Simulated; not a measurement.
# The cost of calculations on Mg8S8

The system is an interface cell of composition Mg8S8. A run at the HSE06 level (16 atoms, 6×6×1 k mesh) took 58 s, on 4 threads of an Intel Xeon Platinum 8488C (Sapphire Rapids). Every run below took under five minutes.

Cell: 16 atoms, edges of 3.996, 3.996 and 26.056 Å, angles of 90°, 90° and 120°. Single points with fields on a grid, run with an electronic-structure code. Settings: plane waves to 420 eV with PAW (an earlier set); no spin polarisation. Each run used 4 threads of an Intel Xeon Platinum 8488C (Sapphire Rapids).

| Method | k mesh | Gap (eV) | Wall time | Notes |
| --- | --- | --- | --- | --- |
| PBEsol-D3(BJ) | 9×9×2 | 3.33 | 12 s | also forces |
| HSE06 | 6×6×1 | 4.57 | 58 s |  |

No cost ratio is given, since the runs differ in settings.

Another structure of this composition, at the start: 16 atoms, edges of 3.994, 3.994 and 26.091 Å, angles of 90°, 90° and 120°. Relaxation of the atoms and part of the cell, run with an electronic-structure code. Settings: plane waves to 500 eV with PAW (an earlier set); a 9×9×2 k mesh; no spin polarisation. r²SCAN+rVV10 took 77 s on 4 threads of an Intel Xeon 6975P-C (Granite Rapids). Result: gap 4.13 eV.

The HSE06 run was launched with `dft run input.yaml --threads 4 --pin off --max-ram 10240MiB --backend cpu --events-out ev --progress --plain --runs-dir out`.

Each time is the wall time of a single run on a shared host, where other jobs can slow it. The program was a development build of December 2026, and later builds may differ in speed. Gaps lie between the cell's highest filled and lowest empty level on the k mesh. The results hold for the settings shown, and need not be converged.
